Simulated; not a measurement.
# What r²SCAN and CCSD(T) cost for N2H2S

N2H2S (SMILES N=[NH+][S-]) has 5 atoms, and is taken here as neutral and with spin multiplicity 1. A run at the CCSD(T)/def2-TZVPP level (132 basis functions) took 7.8 s, on 1 thread of an Intel Xeon 6975P-C (Granite Rapids). Every run below took under ten seconds.

Neighbour distances: N–S 1.62 Å, N–N 1.26 Å, N–H 1.02 to 1.03 Å. Single points, computed with an electronic-structure code. Each run used 1 thread of an Intel Xeon 6975P-C (Granite Rapids).

| Method | Basis | Energy (hartree) | Wall time | Notes |
| --- | --- | --- | --- | --- |
| r²SCAN-D4 | def2-SVP (56 functions) | −508.53308 | 0.58 s | no search from other starts |
| HF | STO-3G (21 functions) | −501.67375 | 0.08 s |  |

No ratio is drawn from the two times, since the runs differ in settings.

Another geometry was used too. Neighbour distances: N–S 1.65 Å, N–N 1.26 Å, N–H 1.03 Å. Single point, run with an electronic-structure code. Settings: def2-TZVPP (132 functions). CCSD(T) (7 frozen orbitals) took 7.8 s on 1 thread of an Intel Xeon 6975P-C (Granite Rapids). Result: energy −508.20462 hartree, correlation energy −0.64575 hartree.

The CCSD(T)/def2-TZVPP run was launched with `dft run input.yaml --threads 1 --pin off --max-ram 2610MiB --events-out events.jsonl --progress --plain --runs-dir runs`.

Times are wall-clock times, each measured once on a host shared with other jobs, which makes it rough. The program was a development build of December 2026, and later builds may differ in speed. Unless noted, its times include a search for a lower state from other starts. Results belong to these settings; their convergence is not shown here.
